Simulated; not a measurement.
# What HF and r²SCAN cost for Si2HOF3

Si2HOF3 has 7 atoms, and is taken here as neutral and with spin multiplicity 1. A run at the r²SCAN-D4/def2-SVP level (97 basis functions) took 2.9 s, on 1 thread of an Intel Xeon at 2.7 GHz. Every run below took under ten seconds.

Neighbour distances: Si–F 1.60 to 1.63 Å, Si–O 1.50 Å, Si–H 1.43 Å. No bond of normal length joins SiHOF and SiF2, which come within 2.63 Å. Single points, run with an electronic-structure code. Hardware for each run: 1 thread of an Intel Xeon at 2.7 GHz.

| Method | Basis | Energy (hartree) | HOMO–LUMO gap (eV) | Wall time | Notes |
| --- | --- | --- | --- | --- | --- |
| r²SCAN-D4 | def2-SVP (97 functions) | −953.78634 | 4.21 | 2.9 s | no search from other starts |
| HF | STO-3G (39 functions) | −939.69362 | – | 0.45 s |  |

No cost ratio is given, since the runs differ in settings.

The r²SCAN-D4/def2-SVP run was launched with `dft run input.yaml --threads 1 --pin off --max-ram 2610MiB --events-out events.jsonl --progress --plain --runs-dir runs`.

Each time is the wall time of a single run on a host shared with other jobs, which makes it rough. The times of the program are those of a development build of December 2026. Unless noted, its times include a search for a lower state from other starts. The results hold for the settings shown, and need not be converged.
